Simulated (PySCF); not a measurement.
# How long does PBE0 take for C3H8B2ClN?

C3H8B2ClN (SMILES BNBCC=CCl) has 15 atoms, and is taken here as neutral and with spin multiplicity 1. An NMR calculation at the PBE0/pcSseg-1 level (166 basis functions) finished in 19 s in PySCF, on 1 thread of an Arm Neoverse V2.

Neighbour distances include: C–Cl 1.73 Å, B–N 1.41 Å, C–C 1.32 to 1.50 Å, B–C 1.60 Å. NMR calculations with field gradients, run with PySCF 2.14.0 (with in-house routines). Settings: pcSseg-1 (166 functions); density fitting. Each run used 1 thread of an Arm Neoverse V2.

| Method | Mean C shielding (ppm) | Mean H shielding (ppm) | HOMO–LUMO gap (eV) | Wall time |
| --- | --- | --- | --- | --- |
| CAM-B3LYP | 83.4 | 26.82 | 8.15 | 24 s |
| PBE0 | 87.2 | 26.68 | 5.73 | 19 s |

No cost ratio is given, since the runs differ in settings.

Times are wall-clock times, each measured once on a shared host, where other jobs can slow it. The results hold for the settings shown, and need not be converged.
